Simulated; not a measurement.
# Zn2Se3: results and run times by method

Zn2Se3 has 5 atoms, and is taken here with a charge of −1 and with spin multiplicity 4, which need not be its ground state. A run at the MP2/def2-TZVPD level (273 basis functions) needed 29 s, on 4 threads of an Arm Neoverse V2, building on an earlier run.

Neighbour distances: Zn–Se 2.31 to 2.49 Å. Single points, computed with an electronic-structure code. Settings: def2-TZVPD (273 functions); unrestricted; no search from other starts; started from an earlier run. Hardware for each run: 4 threads of an Arm Neoverse V2.

| Method | Energy (hartree) | Correlation energy (hartree) | Wall time | Notes |
| --- | --- | --- | --- | --- |
| PBE-D4 | −10762.03758 | – | 11 s |  |
| r²SCAN-D4 | −10763.58673 | – | 27 s |  |
| LC-ωPBE | −10762.16635 | – | 36 s |  |
| PBE0-D4 | −10762.29768 | – | 38 s |  |
| PBE-QIDH | −10760.78166 | – | 48 s | 45 frozen orbitals |
| MP2 | −10756.92960 | −1.59680 | 29 s | 45 frozen orbitals |

No ratio to PBE-D4 is drawn for the higher levels, because of a start from an earlier run.

The MP2 run was launched with `dft run in.yaml --threads 4 --pin off --events-out ev --progress --plain --max-ram 4787MiB`.

Each time is the wall time of a single run on a shared host, where other jobs can slow it. The program was a development build of December 2026, and later builds may differ in speed. The results hold for the settings shown, and need not be converged.
